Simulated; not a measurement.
# The cost of calculations on Ba2Hg

The system is a crystal of composition Ba2Hg. A run at the r²SCAN level (3 atoms, 10×10×10 k mesh) took 41 s, on 1 thread of an Intel Xeon Gold 6455B (Sapphire Rapids). Every run below took under a minute.

Cell: 3 atoms, space group I4/mmm, edges of 8.181, 8.181 and 4.259 Å, angles of 74.9°, 74.9° and 30.2°, 45.99 Å³ per atom. Single points with forces and stress, run with an electronic-structure code. Settings: a 10×10×10 k mesh; no spin polarisation. Each run used 1 thread of an Intel Xeon Gold 6455B (Sapphire Rapids).

| Method | Basis | Gap (eV) | Pressure (GPa) | Largest force (eV/Å) | Wall time | Notes |
| --- | --- | --- | --- | --- | --- | --- |
| PBE | PAW, 420 eV | none | 0.0 | 0.000 | 57 s | also bands on a path, DOS, Bader charges, populations and fields on a grid |
| r²SCAN | PAW, 500 eV | none | −0.3 | 0.155 | 41 s |  |

No cost ratio is given, since the runs differ in settings.

The r²SCAN run was launched with `dft run input.yaml --threads 1 --pin off --max-ram 2560MiB --backend cpu --events-out ev --progress --plain --runs-dir out`.

Times are wall-clock times, each measured once on a shared host, where other jobs can slow it. The program was a development build of December 2026, and later builds may differ in speed. The results hold for the settings shown, and need not be converged.
